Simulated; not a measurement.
# Timings for GdHSe: PBE, PBE0 and more

The system is a crystal of composition GdHSe. A run at the PBE0-D4 level (3 atoms, 4×4×4 k mesh) finished in 27 s, on 4 threads of an Intel Xeon Platinum 8175M (Skylake), building on an earlier run.

Starting cell: 3 atoms, space group P-6m2, edges of 3.899, 3.899 and 3.964 Å, angles of 90°, 90° and 120°, 17.40 Å³ per atom. Relaxations of cell and atoms, run with an electronic-structure code. Further output: populations. Settings: a 9×9×6 k mesh; spin-polarised.
- PBE+U (plane waves to 420 eV with PAW; U = 6 eV on Gd; also fields on a grid): 4.5 s on 8 threads of an AMD EPYC 9R45 (Zen 5); relaxed volume 17.37 Å³/atom, gap 1.22 eV, net moment 7.00 μB
- PBEsol+U (plane waves to 420 eV with PAW; U = 6 eV on Gd; also fields on a grid): 5.8 s on 8 threads of an AMD EPYC 9R45 (Zen 5); relaxed volume 16.57 Å³/atom, gap 1.05 eV, net moment 7.00 μB
- r²SCAN (plane waves to 500 eV with PAW): 32 s on 8 threads of an Arm Neoverse V1; relaxed volume 17.21 Å³/atom, gap 1.50 eV, net moment 7.00 μB

No ratio to PBE+U is drawn for r²SCAN, since the runs differ in hardware and settings.

Another cell: 3 atoms, space group P-6m2, edges of 3.887, 3.887 and 3.951 Å, angles of 90°, 90° and 120°, 17.23 Å³ per atom. Single points with stress, run with an electronic-structure code. Settings: spin-polarised.
- PBE (plane waves to 600 eV with PAW; 12×12×10 mesh): 15 s on 2 threads of an Intel Xeon 6975P-C (Granite Rapids); gap 0.58 eV, pressure 0.2 GPa, net moment 7.00 μB
- PBE0-D4 (plane waves to 420 eV with PAW; 4×4×4 mesh; started from an earlier run; also forces, DOS and populations): 27 s on 4 threads of an Intel Xeon Platinum 8175M (Skylake); gap 2.59 eV, pressure −2.9 GPa, net moment 7.00 μB

No ratio is drawn from the two times, since the runs differ in hardware and settings.

The PBE0-D4 run was launched with `dft run input.yaml --threads 4 --pin off --max-ram 6144MiB --backend cpu --events-out ev --progress --plain --runs-dir out`.

Each time is the wall time of a single run on a host shared with other jobs, which makes it rough. The program was a development build of December 2026, and later builds may differ in speed. With spin, its times can include a search for a lower state. Gaps are read on the k mesh, which can miss the band edges. Some runs may not have reached the lowest state. Results belong to these settings; their convergence is not shown here.
